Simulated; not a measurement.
What PBE and HSE06 cost for CaCdS2

The system is a crystal of composition CaCdS2. A run at the HSE06 level (4 atoms, 6×6×2 k mesh) needed 35 s, on 4 threads of an Intel Xeon 6975P-C (Granite Rapids). Every run below took under a minute.

Cell: 4 atoms, space group P3m1, edges of 4.352, 4.352 and 6.857 Å, angles of 90°, 90° and 120°, 28.11 Å³ per atom. Single points with bands on a path, run with an electronic-structure code. Settings: no spin polarisation. Each run used 4 threads of an Intel Xeon 6975P-C (Granite Rapids).

Method  Basis        k mesh  Gap (eV)  Pressure (GPa)  Largest force (eV/Å)  Wall time  Notes
PBE     PAW, 420 eV  6×6×4   1.80      –               –                     3.5 s      also fields on a grid and Wannier functions
r²SCAN  PAW, 500 eV  6×6×4   2.24      –               –                     15 s       also Wannier functions
HSE06   PAW, 420 eV  6×6×2   2.78      0.2             0.020                 35 s       also forces and stress

No ratio to PBE is drawn for r²SCAN or HSE06, since the runs differ in settings.

The HSE06 run was launched with:
    dft run input.yaml --threads 4 --pin off --max-ram 3686MiB --backend cpu --events-out ev --progress --plain --runs-dir out

Times are wall-clock times, each measured once on a host shared with other jobs, which makes it rough. The program was a development build of December 2026, and later builds may differ in speed. Gaps are read on the k mesh, which can miss the band edges. Results belong to these settings; their convergence is not shown here.
